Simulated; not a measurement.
# The cost of calculations on NaBBrF

NaBBrF has 4 atoms, and is taken here as neutral and with spin multiplicity 1. A run at the CCSD(T)/def2-TZVPP level (142 basis functions) needed 20 s, on 2 threads of an Arm Neoverse V1. Every run below took under a minute.

Neighbour distances: Na–Br 2.56 Å, Na–F 2.34 Å, B–F 1.33 Å. Single points, run with an electronic-structure code. Settings: def2-TZVPP (142 functions). Each run used 2 threads of an Arm Neoverse V1.

| Method | Energy (hartree) | Correlation energy (hartree) | HOMO–LUMO gap (eV) | Wall time | Notes |
| --- | --- | --- | --- | --- | --- |
| PBE-D4 | −2860.60542 | – | – | 2.1 s |  |
| r²SCAN-D4 | −2861.14053 | – | – | 4.5 s |  |
| B3LYP-D4 | −2861.29513 | – | – | 3.5 s |  |
| PBE0-D4 | −2860.71223 | – | 4.16 | 2.9 s |  |
| ωB97M-V | −2861.05837 | – | – | 11 s |  |
| CCSD(T) | −2859.32998 | −0.82157 | – | 20 s | 12 frozen orbitals |

With matching settings and hardware, r²SCAN-D4 took about 2.2 times as long as PBE-D4, ωB97M-V about 5.1 times and CCSD(T) about 9.5 times.

The CCSD(T) run was launched with `dft run in.yaml --threads 2 --pin off --events-out ev --progress --plain --max-ram 4352MiB`.

Times are wall-clock times, each measured once on a host shared with other jobs, which makes it rough. The program was a development build of December 2026, and later builds may differ in speed. Unless noted, its times include a search for a lower state from other starts. Results belong to these settings; their convergence is not shown here.
